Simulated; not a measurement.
# Ni5Al at 6 levels of theory: results, times and hardware

Ni5Al has 6 atoms, and is taken here with a charge of +1 and with spin multiplicity 1. A run at the MP2/def2-TZVP level (262 basis functions) needed 4.5 min, on 4 threads of an Arm Neoverse V2, building on an earlier run. Every run below took under five minutes.

Neighbour distances: Ni–Ni 2.19 to 2.39 Å, Ni–Al 2.28 to 2.32 Å. Single points, computed with an electronic-structure code. Settings: def2-TZVP (262 functions); no search from other starts; started from an earlier run. Each one ran with 4 threads of an Arm Neoverse V2.

| Method | Energy (hartree) | Correlation energy (hartree) | HOMO–LUMO gap (eV) | Wall time | Notes |
| --- | --- | --- | --- | --- | --- |
| PBE-D4 | −7782.73205 | – | – | 15 s | also forces |
| r²SCAN-D4 | −7783.85659 | – | – | 30 s |  |
| HSE06-D4 | −7782.46971 | – | 1.24 | 27 s |  |
| PBE0-D4 | −7782.49519 | – | 2.01 | 36 s |  |
| ωB97M-V | −7783.33541 | – | 6.27 | 1.7 min |  |
| MP2 | −7778.88710 | −3.70300 | – | 4.5 min | 30 frozen orbitals |

No ratio to PBE-D4 is drawn for the higher levels, since the runs differ in settings.

The MP2 run was launched with `dft run in.yaml --threads 4 --pin off --events-out ev --progress --plain --max-ram 4787MiB`.

Each time is the wall time of a single run on a shared host, where other jobs can slow it. The times of the program are those of a development build of December 2026. The results hold for the settings shown, and need not be converged.
